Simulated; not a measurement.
# How long does B3LYP take for CH6AuN?

CH6AuN has 9 atoms, and is taken here as neutral and with spin multiplicity 1. A geometry optimisation at the B3LYP-D4/def2-SVP level (90 basis functions) needed 56 s, on 1 thread of an Arm Neoverse V2. Every run below took under a minute.

Neighbour distances at the start include: Au–N 1.81 Å, Au–C 1.79 Å, Au–H 1.88 to 1.95 Å, N–H 1.00 to 1.11 Å. Geometry optimisations, run with an electronic-structure code. Settings: def2-SVP (90 functions); core potential.

| Method | Energy (hartree) | Dipole (D) | Wall time | Hardware | Notes |
| --- | --- | --- | --- | --- | --- |
| PBE-D4 | −232.07460 | 5.51 | 27 s | 2 threads, AMD EPYC 7R13 (Zen 3) |  |
| B3LYP-D4 | −232.21909 | 5.65 | 56 s | 1 thread, Arm Neoverse V2 | no search from other starts |

No ratio is drawn from the two times, since the runs differ in hardware and settings.

The B3LYP-D4 run was launched with `dft run input.yaml --threads 1 --pin off --max-ram 2048MiB --backend cpu --events-out ev --progress --plain --runs-dir out`.

Times are wall-clock times, each measured once on a shared host, where other jobs can slow it. The program was a development build of December 2026, and later builds may differ in speed. Unless noted, its times include a search for a lower state from other starts. Results belong to these settings; their convergence is not shown here.
